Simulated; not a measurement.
# The cost of calculations on C4H3BCl2O

C4H3BCl2O (SMILES O=CC=C=CB(Cl)Cl) has 11 atoms, and is taken here as neutral and with spin multiplicity 1. A run at the CCSD(T)/def2-SVP level (135 basis functions) needed 22 s, on 4 threads of an Arm Neoverse V1. Every run below took under a minute.

Neighbour distances include: B–Cl 1.76 Å, C–O 1.21 Å, C–C 1.31 to 1.49 Å, B–C 1.55 Å. Single points, run with an electronic-structure code. Each one ran with 4 threads of an Arm Neoverse V1.
- MP2 (def2-TZVPP, 312 functions; 16 frozen orbitals): 8.4 s; energy −1173.22613 hartree, correlation energy −1.30771 hartree
- CCSD(T) (def2-SVP, 135 functions; 16 frozen orbitals): 22 s; energy −1172.44200 hartree, correlation energy −1.12377 hartree

No cost ratio is given, since the runs differ in settings.

Another geometry was used too. Neighbour distances include: B–Cl 1.72 Å, C–O 1.20 Å, C–C 1.30 to 1.47 Å, B–C 1.55 Å. Single point, run with an electronic-structure code. Settings: def2-SVP (135 functions); no search from other starts. r²SCAN-D4 took 1.7 s on 4 threads of an Arm Neoverse V1. Result: energy −1174.05539 hartree.

The CCSD(T)/def2-SVP run was launched with `dft run input.yaml --threads 4 --pin off --max-ram 7830MiB --events-out events.jsonl --progress --plain --runs-dir runs`.

Times are wall-clock times, each measured once on a shared host, where other jobs can slow it. The program was a development build of December 2026, and later builds may differ in speed. Unless noted, its times include a search for a lower state from other starts. Results belong to these settings; their convergence is not shown here.
